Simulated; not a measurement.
# The cost of calculations on C24H8ClCrN8

C24H8ClCrN8 has 42 atoms, and is taken here with a charge of −1 and with spin multiplicity 3, which need not be its ground state. A run at the B3LYP-D4/def2-SVP level (537 basis functions) needed 14 s, on one NVIDIA H100 GPU and 2 threads of an AMD EPYC 7R13 (Zen 3), building on an earlier run. Every run below took under a minute.

Neighbour distances include: Cr–Cl 2.18 Å, Cr–N 2.04 Å, C–N 1.17 to 1.38 Å, C–C 1.37 to 1.44 Å. Single points, computed with an electronic-structure code. Settings: def2-SVP (537 functions); unrestricted; no search from other starts; density fitting. Each run used one NVIDIA H100 GPU and 2 threads of an AMD EPYC 7R13 (Zen 3).
- BLYP-D4 (started from an earlier run): 11 s; energy −2860.81672 hartree
- PBE-D4 (started from an earlier run): 8.5 s; energy −2859.12252 hartree
- r²SCAN-D4 (started from an earlier run): 10 s; energy −2860.28129 hartree
- HF (started from an earlier run): 9.5 s; energy −2850.78374 hartree
- B3LYP-D4 (started from an earlier run): 14 s; energy −2861.16917 hartree
- PBE0-D4: 15 s; energy −2859.17829 hartree

No ratio to PBE-D4 is drawn for r²SCAN-D4, B3LYP-D4 or PBE0-D4, because of different settings or a start from an earlier run. ⟨S²⟩ of the unrestricted determinant reaches 4.90, against 2.00 for a pure spin state.

The B3LYP-D4 run was launched with `dft run in.yaml --threads 2 --pin off --events-out ev --progress --plain --max-ram 20480MiB --backend cuda --devices 0, --max-vram 18GiB`.

Times are wall-clock times, each measured once on a shared host, where other jobs can slow it. Other jobs may have used the GPU too. The program was a development build of December 2026, and later builds may differ in speed. Results belong to these settings; their convergence is not shown here.
